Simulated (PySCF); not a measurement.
# How long does PBE0 take for C2H3ClO2S?

C2H3ClO2S (SMILES C=CS(=O)(=O)Cl) has 9 atoms, and is taken here as neutral and with spin multiplicity 1. An NMR calculation at the PBE0/pcSseg-1 level (131 basis functions) needed 11 s in PySCF, on 1 thread of an Arm Neoverse V1. Every run below took under a minute.

Neighbour distances include: S–Cl 1.99 Å, S–O 1.43 to 1.44 Å, C–S 1.75 Å, C–C 1.32 Å. TDDFT calculation with polarisability, computed with PySCF 2.14.0 (with in-house routines). Settings: def2-SVPD (164 functions); density fitting. CAM-B3LYP (5 singlets and 2 triplets) took 17 s on 1 thread of an Arm Neoverse V1. Result: lowest singlet excitation 6.04 eV, HOMO–LUMO gap 9.45 eV.

The geometry is the same as above. NMR calculation with field gradients, computed with PySCF 2.14.0 (with in-house routines). Settings: pcSseg-1 (131 functions); density fitting. PBE0 took 11 s on 1 thread of an Arm Neoverse V1. Result: mean C shielding 39.2 ppm, mean H shielding 24.00 ppm, HOMO–LUMO gap 6.93 eV.

Each time is the wall time of a single run on a shared host, where other jobs can slow it. Results belong to these settings; their convergence is not shown here.
